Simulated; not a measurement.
# The cost of calculations on C3H8AsB

C3H8AsB has 13 atoms, and is taken here as neutral and with spin multiplicity 1. A run at the CCSD(T)/def2-TZVPP level (284 basis functions) needed 6.0 s, on one NVIDIA H100 GPU and 2 threads of an AMD EPYC 7R13 (Zen 3).

Neighbour distances include: C–As 1.95 Å, C–C 1.41 Å, B–C 1.70 to 1.78 Å, As–H 1.52 to 1.53 Å. Single points, computed with an electronic-structure code. Each run used one NVIDIA H100 GPU and 2 threads of an AMD EPYC 7R13 (Zen 3).

| Method | Basis | Energy (hartree) | Correlation energy (hartree) | HOMO–LUMO gap (eV) | Dipole (D) | Wall time | Notes |
| --- | --- | --- | --- | --- | --- | --- | --- |
| PBE-D4 | def2-TZVPP (284 functions) | −2379.31453 | – | 4.87 | 1.62 | 4.2 s | also forces |
| r²SCAN-D4 | def2-TZVPP (284 functions) | −2379.75282 | – | 5.33 | 1.68 | 3.9 s | also forces |
| B3LYP-D4 | def2-TZVPP (284 functions) | −2379.91790 | – | 6.53 | 1.66 | 3.2 s | also forces |
| PBE0-D4 | def2-TZVPP (284 functions) | −2379.40435 | – | 6.93 | – | 2.5 s |  |
| ωB97X-V | def2-TZVPP (284 functions) | −2379.60445 | – | 11.38 | – | 3.0 s |  |
| B2PLYP | def2-TZVPP (284 functions) | −2379.33196 | – | – | – | 4.5 s | 13 frozen orbitals |
| MP2 | def2-QZVPP (557 functions) | −2378.39224 | −1.22058 | – | – | 4.5 s | 13 frozen orbitals |
| CCSD(T) | def2-TZVPP (284 functions) | −2378.10109 | −0.98123 | – | – | 6.0 s | 13 frozen orbitals |

No ratio to PBE-D4/def2-TZVPP is drawn for the higher levels, because of different settings or a GPU on a shared host.

The CCSD(T)/def2-TZVPP run was launched with `dft run in.yaml --threads 2 --pin off --events-out ev --progress --plain --max-ram 22528MiB --backend cuda --devices 0, --max-vram 18GiB`.

Times are wall-clock times, each measured once on a host shared with other jobs, which makes it rough. Other jobs may have used the GPU too. The program was a development build of December 2026, and later builds may differ in speed. Unless noted, its times include a search for a lower state from other starts. The results hold for the settings shown, and need not be converged.
